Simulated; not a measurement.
# Timings for BSnH5O: PBE, CCSD(T) and more

BSnH5O has 8 atoms, and is taken here as neutral and with spin multiplicity 1. A run at the CCSD(T)/def2-TZVPP level (182 basis functions) took 84 s, on 2 threads of an Arm Neoverse V2.

Neighbour distances include: B–Sn 2.51 Å, B–O 1.39 Å, Sn–H 1.76 to 1.94 Å, O–H 0.96 Å. Single points, run with an electronic-structure code. Settings: def2-TZVPP (182 functions); core potential. Each one ran with 2 threads of an Arm Neoverse V2.

| Method | Energy (hartree) | Correlation energy (hartree) | HOMO–LUMO gap (eV) | Wall time | Notes |
| --- | --- | --- | --- | --- | --- |
| PBE-D4 | −317.30609 | – | – | 2.2 s |  |
| r²SCAN-D4 | −317.45789 | – | – | 4.9 s |  |
| B3LYP-D4 | −317.52709 | – | – | 3.1 s |  |
| PBE0-D4 | −317.32029 | – | 4.99 | 2.9 s |  |
| ωB97M-V | −317.32992 | – | – | 10 s |  |
| CCSD(T) | −316.58587 | −0.73941 | – | 84 s | 6 frozen orbitals |

On like hardware and at like settings, r²SCAN-D4 took about 2.2 times as long as PBE-D4, ωB97M-V about 4.5 times and CCSD(T) about 38 times.

The CCSD(T) run was launched with `dft run in.yaml --threads 2 --pin off --events-out ev --progress --plain --max-ram 4352MiB`.

Each time is the wall time of a single run on a shared host, where other jobs can slow it. The times of the program are those of a development build of December 2026. Unless noted, its times include a search for a lower state from other starts. The results hold for the settings shown, and need not be converged.
